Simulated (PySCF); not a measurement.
# How long does PBE0 take for C7H5FS?

C7H5FS (SMILES C=C(C#CC)C(F)=C=S) has 14 atoms, and is taken here as neutral and with spin multiplicity 1. An NMR calculation at the PBE0/pcSseg-1 level (185 basis functions) needed 76 s in PySCF, on 1 thread of an Intel Xeon at 2.5 GHz. Every run below took under five minutes.

Neighbour distances: C–S 1.55 Å, C–F 1.34 Å, C–C 1.21 to 1.46 Å, C–H 1.09 to 1.10 Å. TDDFT calculation with polarisability, run with PySCF 2.14.0 (with in-house routines). Settings: def2-SVPD (230 functions); density fitting; continuum solvent, cyclohexane. CAM-B3LYP (6 singlets) took 1.7 min on 1 thread of an Intel Xeon at 2.5 GHz. Result: lowest singlet excitation 1.62 eV, HOMO–LUMO gap 5.56 eV.

The geometry is the same as above. NMR calculation with field gradients and a triplet excitation, computed with PySCF 2.14.0 (with in-house routines). Settings: pcSseg-1 (185 functions); density fitting; continuum solvent, cyclohexane. PBE0 took 76 s on 1 thread of an Intel Xeon at 2.5 GHz. Result: mean C shielding 43.7 ppm, mean H shielding 27.72 ppm, HOMO–LUMO gap 3.22 eV.

Each time is the wall time of a single run on a host shared with other jobs, which makes it rough. Results belong to these settings; their convergence is not shown here.
